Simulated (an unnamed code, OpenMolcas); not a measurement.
# What B2GP-PLYP cost for BBrCl2

BBrCl2 has 4 atoms, and is taken here with a charge of −1 and with spin multiplicity 2. A run at the B2GP-PLYP/6-31G* level (82 basis functions) took 3.8 s in the unnamed code, on 2 threads of an Arm Neoverse V1.

Neighbour distances: B–Br 1.90 Å, B–Cl 1.73 Å. Single point, computed with OpenMolcas 26.06. Settings: cc-pVTZ (141 functions); unrestricted r²SCAN50. Result: energy −3519.51771 hartree.

The highest filled level lies above zero in at least one run, where the extra charge is then held only by the finite basis.

Another geometry was used too. Neighbour distances: B–Br 1.91 Å, B–Cl 1.75 Å. Single point, computed with the unnamed code. Settings: 6-31G* (82 functions); unrestricted; no search from other starts. B2GP-PLYP (20 frozen orbitals) took 3.8 s on 2 threads of an Arm Neoverse V1. Result: energy −3518.20945 hartree.

The B2GP-PLYP/6-31G* run was launched with `dft run in.yaml --threads 2 --pin off --events-out ev --progress --plain --max-ram 4352MiB`.

Each time is the wall time of a single run on a shared host, where other jobs can slow it. The unnamed code was a development build of December 2026, and later builds may differ in speed. Results belong to these settings; their convergence is not shown here.
